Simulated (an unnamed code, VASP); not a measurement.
# Timings for NiGe2: PBE and r²SCAN

The system is a crystal of composition NiGe2. A run at the r²SCAN level (6 atoms, 4×4×4 k mesh) took 6.3 min in VASP, with 1 MPI rank on an Intel Xeon.

Cell: 6 atoms, space group Fd-3m, edges of 5.022 Å, angles of 60°, 14.92 Å³ per atom. Single points with populations, computed with VASP 6.6.1. Settings: a 4×4×4 k mesh; spin-polarised.

| Method | Basis | Gap (eV) | Pressure (GPa) | Wall time | Hardware | Notes |
| --- | --- | --- | --- | --- | --- | --- |
| PBE | PAW (Ge_d, Ni), 520 eV | none | 14.5 | 2.0 min | 1 MPI rank, Intel Xeon Platinum 8175M (Skylake) |  |
| r²SCAN | PAW (Ge_d, Ni), 660 eV | none | 10.6 | 6.3 min | 1 MPI rank, Intel Xeon | also fields on a grid |

No ratio is drawn from the two times, since the runs differ in hardware and settings. The time of r²SCAN includes a first step with PBE, which took 2.2 min.

The starting cell is the same as above. Relaxation of cell and atoms, computed with the unnamed code. Settings: plane waves to 500 eV with PAW; a 4×4×4 k mesh; no spin polarisation; r²SCAN. Result: relaxed volume 16.40 Å³/atom, no gap.

Each step of the r²SCAN (VASP) run was launched with `mpirun -np 1 vasp_std > vasp.out`.

Times are wall-clock times, each measured once on a shared host, where other jobs can slow it. Some runs may not have reached the lowest state. Results belong to these settings; their convergence is not shown here.
